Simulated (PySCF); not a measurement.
# Timings for C4H4B2F4: B97-2 and PBE0

C4H4B2F4 (SMILES C=C1CC1(B(F)F)B(F)F) has 14 atoms, and is taken here as neutral and with spin multiplicity 1. An NMR calculation at the PBE0/pcSseg-1 level (190 basis functions) finished in 36 s in PySCF, on 1 thread of an Arm Neoverse V1. Every run below took under a minute.

Neighbour distances: B–F 1.32 Å, C–C 1.30 to 1.56 Å, B–C 1.56 Å, C–H 1.08 Å. NMR calculations with field gradients, computed with PySCF 2.14.0 (with in-house routines). Settings: density fitting. Each one ran with 1 thread of an Arm Neoverse V1.

| Method | Basis | Mean C shielding (ppm) | Mean H shielding (ppm) | HOMO–LUMO gap (eV) | Wall time | Notes |
| --- | --- | --- | --- | --- | --- | --- |
| B97-2 | ANO-RCC-VDZP (160 functions) | 126.4 | 27.86 | 7.38 | 46 s |  |
| PBE0 | pcSseg-1 (190 functions) | 118.7 | 27.79 | 7.72 | 36 s | also fields on a grid |

No ratio is drawn from the two times, since the runs differ in settings.

Times are wall-clock times, each measured once on a host shared with other jobs, which makes it rough. Results belong to these settings; their convergence is not shown here.
